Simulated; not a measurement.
# Si30P2: results and run times by method

The system is a supercell of composition Si30P2. A run at the HSE06 level (32 atoms, 1×1×1 shifted k mesh) took 25 s, on 8 threads of an Arm Neoverse V1, building on an earlier run. Every run below took under a minute.

Cell: 32 atoms, edges of 9.474 Å, angles of 109.5°, 20.46 Å³ per atom. Single points with forces, run with an electronic-structure code. Settings: a 1×1×1 shifted k mesh; no spin polarisation. Each run used 8 threads of an Arm Neoverse V1.

| Method | Basis | Gap (eV) | Largest force (eV/Å) | Wall time | Notes |
| --- | --- | --- | --- | --- | --- |
| PBE | PAW (an earlier set), 550 eV | 0.91 | 0.006 | 4.7 s |  |
| r²SCAN | PAW (an earlier set), 500 eV | 1.04 | 0.243 | 5.4 s |  |
| HSE06 | PAW (an earlier set), 420 eV | – | 0.264 | 25 s | started from an earlier run; also populations and analysis of states |

No ratio to PBE is drawn for r²SCAN or HSE06, since the runs differ in settings. At one k point in this cell, the results of HSE06 may be off.

The HSE06 run was launched with `dft run input.yaml --threads 8 --pin off --max-ram 19783MiB --backend cpu --events-out ev --progress --plain --runs-dir out`.

Times are wall-clock times, each measured once on a shared host, where other jobs can slow it. The times of the program are those of a development build of December 2026. Gaps lie between the cell's highest filled and lowest empty level on the k mesh. The 1×1×1 mesh is coarse, and a denser one would cost more. Results belong to these settings; their convergence is not shown here.
